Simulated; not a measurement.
# CHGe at 2 levels of theory: results, times and hardware

CHGe (SMILES [CH]#[Ge-]) has 3 atoms, and is taken here with a charge of −1 and with spin multiplicity 3, which need not be its ground state. A run at the PBE0/def2-TZVPD level (100 basis functions) took 32 s, on 1 thread of an Intel Xeon at 2.5 GHz (Skylake/Cascade Lake).

Neighbour distances: Ge–C 1.71 Å, C–H 1.08 Å. Single point, computed with an electronic-structure code. Settings: def2-TZVPD (100 functions); unrestricted. PBE0 took 32 s on 1 thread of an Intel Xeon at 2.5 GHz (Skylake/Cascade Lake). Result: energy −2115.26016 hartree.

Another geometry was used too. Neighbour distances: Ge–C 1.71 Å, C–H 1.11 Å. Single point, computed with an electronic-structure code. Settings: def2-SVPD (66 functions); unrestricted; no search from other starts. r²SCAN-D4 took 4.5 s on 1 thread of an Intel Xeon at 2.5 GHz (Skylake/Cascade Lake). Result: energy −2115.23960 hartree.

The PBE0/def2-TZVPD run was launched with `dft run input.yaml --threads 1 --pin off --max-ram 2610MiB --events-out events.jsonl --progress --plain --runs-dir runs`.

Times are wall-clock times, each measured once on a host shared with other jobs, which makes it rough. The times of the program are those of a development build of December 2026. Unless noted, its times include a search for a lower state from other starts. The results hold for the settings shown, and need not be converged.
